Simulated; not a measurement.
# The cost of calculations on ZrH3

ZrH3 has 4 atoms, and is taken here as neutral and with spin multiplicity 8, which need not be its ground state. A run at the RPA@PBE/def2-TZVPP level (98 basis functions) took 12 s, on one NVIDIA H100 GPU and 2 threads of an AMD EPYC 7R13 (Zen 3).

Neighbour distances: Zr–H 2.05 to 2.45 Å. Single points, run with an electronic-structure code. Settings: def2-TZVPP (98 functions); unrestricted; core potential.

| Method | Energy (hartree) | Correlation energy (hartree) | Wall time | Hardware | Notes |
| --- | --- | --- | --- | --- | --- |
| PBE | −48.21749 | – | 13 s | 1 × NVIDIA H100 + 2 threads, AMD EPYC 7R13 (Zen 3) |  |
| r²SCAN | −48.23839 | – | 33 s | 1 × NVIDIA H100 + 2 threads, AMD EPYC 7R13 (Zen 3) |  |
| HF | −47.72162 | – | 8.0 s | 1 thread, AMD EPYC 7R13 (Zen 3) |  |
| B3LYP | −48.21109 | – | 16 s | 1 × NVIDIA H100 + 2 threads, AMD EPYC 7R13 (Zen 3) |  |
| PBE0 | −48.19698 | – | 8.5 s | 1 × NVIDIA H100 + 2 threads, AMD EPYC 7R13 (Zen 3) |  |
| ωB97M-V | −48.08420 | – | 17 s | 1 × NVIDIA H100 + 2 threads, AMD EPYC 7R13 (Zen 3) |  |
| B2PLYP | −48.01760 | – | 18 s | 1 × NVIDIA H100 + 2 threads, AMD EPYC 7R13 (Zen 3) | 4 frozen orbitals |
| RPA@PBE | −47.89823 | −0.19877 | 12 s | 1 × NVIDIA H100 + 2 threads, AMD EPYC 7R13 (Zen 3) | 4 frozen orbitals |

No ratio to PBE is drawn for the higher levels, because of searches for a lower state. A busy host probably lengthened the runs of PBE, PBE0 and RPA@PBE.

The RPA@PBE run was launched with `dft run in.yaml --threads 2 --pin off --events-out ev --progress --plain --max-ram 24576MiB --backend cuda --devices 0, --max-vram 18GiB`.

Times are wall-clock times, each measured once on a host shared with other jobs, which makes it rough. Other jobs may have used the GPU too. The program was a development build of December 2026, and later builds may differ in speed. Unless noted, its times include a search for a lower state from other starts. Results belong to these settings; their convergence is not shown here.
